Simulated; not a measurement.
# C3H3FN2O2 at 3 levels of theory: results, times and hardware

C3H3FN2O2 (SMILES OCc1noc(F)n1) has 11 atoms, and is taken here as neutral and with spin multiplicity 1. A run at the CCSD(T)/def2-SVP level (127 basis functions) took 31 s, on 2 threads of an Intel Xeon at 2.7 GHz. Every run below took under a minute.

Neighbour distances include: C–F 1.30 Å, N–O 1.41 Å, C–O 1.32 to 1.40 Å, C–N 1.29 to 1.38 Å. Single points, computed with an electronic-structure code. Hardware for each run: 2 threads of an Intel Xeon at 2.7 GHz.
- MP2 (def2-TZVPP, 290 functions; 8 frozen orbitals): 9.9 s; energy −475.11531 hartree, correlation energy −1.57425 hartree
- CCSD(T) (def2-SVP, 127 functions; 8 frozen orbitals): 31 s; energy −474.29436 hartree, correlation energy −1.32612 hartree

No cost ratio is given, since the runs differ in settings.

Another geometry was used too. Neighbour distances include: C–F 1.30 Å, N–O 1.37 Å, C–O 1.33 to 1.40 Å, C–N 1.29 to 1.37 Å. Single point, run with an electronic-structure code. Settings: def2-SVP (127 functions); no search from other starts. r²SCAN-D4 took 2.4 s on 2 threads of an Intel Xeon at 2.7 GHz. Result: energy −475.25881 hartree.

The CCSD(T)/def2-SVP run was launched with `dft run input.yaml --threads 2 --pin off --max-ram 4350MiB --events-out events.jsonl --progress --plain --runs-dir runs`.

Times are wall-clock times, each measured once on a host shared with other jobs, which makes it rough. The program was a development build of December 2026, and later builds may differ in speed. Unless noted, its times include a search for a lower state from other starts. Results belong to these settings; their convergence is not shown here.
